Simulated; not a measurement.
# C5H13N2: results and run times by method

C5H13N2 (SMILES CC1[NH2+]CCN1C) has 20 atoms, and is taken here with a charge of +1 and with spin multiplicity 1. A run at the r²SCAN-D4/def2-SVP level (163 basis functions) finished in 3.9 s, on 2 threads of an Intel Xeon at 2.7 GHz.

Neighbour distances: C–N 1.39 to 1.66 Å, C–C 1.50 to 1.56 Å, N–H 1.02 Å, C–H 1.09 Å. Single points, run with an electronic-structure code. Each run used 2 threads of an Intel Xeon at 2.7 GHz.

| Method | Basis | Energy (hartree) | HOMO–LUMO gap (eV) | Wall time | Notes |
| --- | --- | --- | --- | --- | --- |
| r²SCAN-D4 | def2-SVP (163 functions) | −307.20681 | 6.23 | 3.9 s | no search from other starts |
| HF | STO-3G (48 functions) | −301.95569 | – | 0.63 s |  |

No ratio is drawn from the two times, since the runs differ in settings.

The r²SCAN-D4/def2-SVP run was launched with `dft run input.yaml --threads 2 --pin off --max-ram 5220MiB --events-out events.jsonl --progress --plain --runs-dir runs`.

Times are wall-clock times, each measured once on a shared host, where other jobs can slow it. The program was a development build of December 2026, and later builds may differ in speed. Unless noted, its times include a search for a lower state from other starts. Results belong to these settings; their convergence is not shown here.
